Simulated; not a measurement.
# The cost of calculations on In2H2O4

In2H2O4 has 8 atoms, and is taken here as neutral and with spin multiplicity 3, which need not be its ground state. A run at the PBE0-D4/def2-TZVP level (236 basis functions) finished in 48 s, on 4 threads of an Intel Xeon at 2.5 GHz. Every run below took under a minute.

Neighbour distances: In–In 2.93 Å, In–O 1.99 to 2.05 Å, O–H 0.97 Å. Single points, computed with an electronic-structure code. Settings: def2-TZVP (236 functions); unrestricted; no search from other starts; core potential. Hardware for each run: 4 threads of an Intel Xeon at 2.5 GHz.

| Method | Energy (hartree) | Wall time | Notes |
| --- | --- | --- | --- |
| PBE-D4 | −682.18536 | 11 s | started from an earlier run |
| r²SCAN-D4 | −682.47689 | 21 s | started from an earlier run |
| PBE0-D4 | −682.14656 | 48 s |  |

No ratio to PBE-D4 is drawn for r²SCAN-D4 or PBE0-D4, because of different settings or a start from an earlier run.

The PBE0-D4 run was launched with `dft run in.yaml --threads 4 --pin off --events-out ev --progress --plain --max-ram 4787MiB`.

Times are wall-clock times, each measured once on a shared host, where other jobs can slow it. The program was a development build of December 2026, and later builds may differ in speed. Results belong to these settings; their convergence is not shown here.
